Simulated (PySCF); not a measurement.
# The cost of calculations on C5H4F3OP

C5H4F3OP (SMILES C#CC[PH](=O)C(F)=C(F)F) has 14 atoms, and is taken here as neutral and with spin multiplicity 1. An NMR calculation at the PBE0/6-31++G** level (208 basis functions) finished in 32 s in PySCF, on 1 thread of an Arm Neoverse V2.

Neighbour distances include: P–O 1.46 Å, C–P 1.83 to 1.84 Å, C–F 1.32 to 1.34 Å, C–C 1.20 to 1.44 Å. NMR calculations with field gradients, computed with PySCF 2.14.0 (with in-house routines). Settings: density fitting. Each run used 1 thread of an Arm Neoverse V2.

| Method | Basis | Mean C shielding (ppm) | Mean H shielding (ppm) | HOMO–LUMO gap (eV) | Wall time | Notes |
| --- | --- | --- | --- | --- | --- | --- |
| PW91 | 6-31++G** (208 functions) | 104.8 | 27.76 | 4.81 | 51 s | also a triplet excitation |
| HSE06 | cc-pVDZ (164 functions) | 106.8 | 28.01 | 6.40 | 46 s |  |
| PBE0 | 6-31++G** (208 functions) | 108.3 | 27.94 | 7.10 | 32 s |  |

No ratio to PW91/6-31++G** is drawn for HSE06/cc-pVDZ or PBE0/6-31++G**, since the runs differ in settings.

Times are wall-clock times, each measured once on a shared host, where other jobs can slow it. Results belong to these settings; their convergence is not shown here.
